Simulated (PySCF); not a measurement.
# What TPSS and B3LYP cost for SmBr2

SmBr2 has 3 atoms, and is taken here with a charge of +1 and with spin multiplicity 1. A run at the B3LYP level (97 basis functions) took 4.0 s in PySCF, on 2 threads of an Arm Neoverse V2, building on an earlier run.

Neighbour distances: Sm–Br 2.57 Å. Single points with forces, run with PySCF 2.14.0. Settings: Sm lcecp-1-SVP with ECP51, Br def2-SVP (97 functions); density fitting; 5 f electrons in the core, outside the multiplicity; started from an earlier run. Each one ran with 2 threads of an Arm Neoverse V2.
- TPSS: 5.4 s; energy −5182.13863 hartree, HOMO–LUMO gap 3.51 eV
- B3LYP: 4.0 s; energy −5182.37028 hartree, HOMO–LUMO gap 4.49 eV

No ratio is drawn from the two times, because of a start from an earlier run.

The B3LYP run was launched with `OMP_NUM_THREADS=2 python run.py`.

Times are wall-clock times, each measured once on a host shared with other jobs, which makes it rough. The results hold for the settings shown, and need not be converged.
